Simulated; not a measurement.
# HfIr2Zn: results and run times by method

The system is a crystal of composition HfIr2Zn. A relaxation of cell and atoms at the r²SCAN level (4 atoms, 12×12×12 k mesh) needed 1.9 min, on 1 thread of an Intel Xeon Platinum 8488C (Sapphire Rapids). Every run below took under five minutes.

Starting cell: 4 atoms, space group Fm-3m, edges of 4.472 Å, angles of 60°, 15.81 Å³ per atom. Relaxations of cell and atoms, run with an electronic-structure code. Settings: a 12×12×12 k mesh; no spin polarisation. Each run used 1 thread of an Intel Xeon Platinum 8488C (Sapphire Rapids).

| Method | Basis | Relaxed volume (Å³/atom) | Gap (eV) | Wall time |
| --- | --- | --- | --- | --- |
| PBE | PAW, 420 eV | 15.77 | none | 32 s |
| r²SCAN | PAW, 500 eV | 15.40 | none | 1.9 min |

No cost ratio is given, since the runs differ in settings.

The r²SCAN run was launched with `dft run input.yaml --threads 1 --pin off --max-ram 2560MiB --backend cpu --events-out ev --progress --plain --runs-dir out`.

Times are wall-clock times, each measured once on a host shared with other jobs, which makes it rough. The times of the program are those of a development build of December 2026. The results hold for the settings shown, and need not be converged.
